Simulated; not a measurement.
# C4H4F4: results and run times by method

C4H4F4 (SMILES CC(F)=CC(F)(F)F) has 12 atoms, and is taken here as neutral and with spin multiplicity 1. A run at the CCSD(T)/def2-SVP level (132 basis functions) needed 29 s, on 4 threads of an Arm Neoverse V2. Every run below took under a minute.

Neighbour distances: C–F 1.34 to 1.35 Å, C–C 1.33 to 1.49 Å, C–H 1.08 to 1.09 Å. Single points, computed with an electronic-structure code. Each run used 4 threads of an Arm Neoverse V2.

| Method | Basis | Energy (hartree) | Correlation energy (hartree) | HOMO–LUMO gap (eV) | Dipole (D) | Wall time | Notes |
| --- | --- | --- | --- | --- | --- | --- | --- |
| LDA | def2-TZVPP (304 functions) | −550.49465 | – | 5.18 | – | 1.7 s |  |
| BLYP-D4 | def2-TZVPP (304 functions) | −554.35880 | – | 5.22 | – | 3.1 s |  |
| B97M-V | def2-TZVPP (304 functions) | −554.30027 | – | 5.82 | – | 13 s |  |
| r²SCAN-D4 | def2-TZVPP (304 functions) | −554.18888 | – | 5.69 | 1.81 | 7.0 s | also forces |
| HSE06-D4 | def2-TZVPP (304 functions) | −553.85626 | – | 6.73 | – | 4.7 s |  |
| PBE0-D4 | def2-TZVPP (304 functions) | −553.88117 | – | 7.52 | – | 4.5 s |  |
| ωB97X-V | def2-TZVPP (304 functions) | −554.26159 | – | 12.16 | – | 11 s |  |
| B2PLYP | def2-TZVPP (304 functions) | −554.08753 | – | – | – | 9.5 s | 8 frozen orbitals |
| MP2 | def2-TZVPP (304 functions) | −553.41663 | −1.63145 | – | – | 6.5 s | 8 frozen orbitals |
| RPA@PBE | def2-TZVPP (304 functions) | −554.18888 | −2.50031 | – | – | 9.5 s | 8 frozen orbitals |
| CCSD(T) | def2-SVP (132 functions) | −552.44629 | −1.33368 | – | – | 29 s | 8 frozen orbitals |

At the same numerical settings on the same kind of machine, B2PLYP/def2-TZVPP took about 5.6 times as long as LDA/def2-TZVPP, MP2/def2-TZVPP about 3.8 times and RPA@PBE/def2-TZVPP about 5.6 times. No ratio to LDA/def2-TZVPP is drawn for r²SCAN-D4/def2-TZVPP or CCSD(T)/def2-SVP, since the runs differ in settings.

The CCSD(T)/def2-SVP run was launched with `dft run in.yaml --threads 4 --pin off --events-out ev --progress --plain --max-ram 11315MiB`.

Each time is the wall time of a single run on a shared host, where other jobs can slow it. The program was a development build of December 2026, and later builds may differ in speed. Unless noted, its times include a search for a lower state from other starts. The results hold for the settings shown, and need not be converged.
